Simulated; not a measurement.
# How long does CCSDT(Q) take for GePNH?

GePNH has 4 atoms, and is taken here as neutral and with spin multiplicity 4, which need not be its ground state. A run at the CCSDT(Q)/cc-pVDZ level (64 basis functions) finished in 1.9 min, on 1 thread of an Arm Neoverse V2. Every run below took under five minutes.

Neighbour distances: Ge–P 2.34 Å, P–N 1.54 Å, N–H 1.01 Å. Single points, run with an electronic-structure code. Each one ran with 1 thread of an Arm Neoverse V2.

| Method | Basis | Energy (hartree) | Correlation energy (hartree) | Wall time | Notes |
| --- | --- | --- | --- | --- | --- |
| PBE | cc-pVDZ (64 functions) | −2473.06113 | – | 4.9 s | unrestricted |
| r²SCAN | cc-pVDZ (64 functions) | −2473.52483 | – | 13 s | unrestricted |
| HF | cc-pVDZ (64 functions) | −2471.02651 | – | 4.8 s | unrestricted |
| B3LYP | cc-pVDZ (64 functions) | −2473.64941 | – | 3.4 s | unrestricted |
| PBE0 | cc-pVDZ (64 functions) | −2473.13384 | – | 3.8 s | unrestricted |
| ωB97M-V | cc-pVDZ (64 functions) | −2473.43083 | – | 19 s | unrestricted |
| B2PLYP | cc-pVDZ (64 functions) | −2472.98391 | – | 6.0 s | 20 frozen orbitals; unrestricted |
| MP2 | 6-31G (53 functions) | −2470.81549 | −0.20827 | 11 s | 20 frozen orbitals; restricted open-shell |
| RPA@PBE | cc-pVDZ (64 functions) | −2471.54010 | −0.55428 | 8.0 s | 20 frozen orbitals; unrestricted |
| CCSD(T) | cc-pVDZ (64 functions) | −2471.39688 | −0.37037 | 26 s | 20 frozen orbitals; unrestricted |
| CCSDT(Q) | cc-pVDZ (64 functions) | −2471.40111 | −0.37459 | 1.9 min | 20 frozen orbitals; unrestricted |

No ratio to PBE/cc-pVDZ is drawn for the higher levels, because of different settings or searches for a lower state. ⟨S²⟩ of the unrestricted determinant reaches 3.92, against 3.75 for a pure spin state. CCSDT(Q)/cc-pVDZ lies 4.23 millihartree below CCSD(T)/cc-pVDZ.

The CCSDT(Q)/cc-pVDZ run was launched with `dft run in.yaml --threads 1 --pin off --events-out ev --progress --plain --max-ram 2393MiB`.

Times are wall-clock times, each measured once on a shared host, where other jobs can slow it. The times of the program are those of a development build of December 2026. Unless noted, its times include a search for a lower state from other starts. The results hold for the settings shown, and need not be converged.
